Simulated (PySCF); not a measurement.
# C2F6O3S at 2 levels of theory: results, times and hardware

C2F6O3S (SMILES O=S(=O)(OC(F)(F)F)C(F)(F)F) has 12 atoms, and is taken here as neutral and with spin multiplicity 1. An NMR calculation at the PBE0/pcSseg-1 level (211 basis functions) finished in 38 s in PySCF, on 2 threads of an Intel Xeon Platinum 8488C (Sapphire Rapids). Every run below took under five minutes.

Neighbour distances: S–O 1.43 to 1.66 Å, C–S 1.86 Å, C–F 1.31 to 1.32 Å, C–O 1.38 Å. NMR calculations, computed with PySCF 2.14.0 (with in-house routines). Settings: density fitting. Hardware for each run: 2 threads of an Intel Xeon Platinum 8488C (Sapphire Rapids).

| Method | Basis | Mean C shielding (ppm) | HOMO–LUMO gap (eV) | Wall time | Notes |
| --- | --- | --- | --- | --- | --- |
| PBE | pcSseg-2 (439 functions) | 45.0 | 7.25 | 1.7 min |  |
| PBE0 | pcSseg-1 (211 functions) | 59.1 | 9.91 | 38 s | also field gradients and fields on a grid |

No cost ratio is given, since the runs differ in settings.

Each time is the wall time of a single run on a shared host, where other jobs can slow it. Results belong to these settings; their convergence is not shown here.
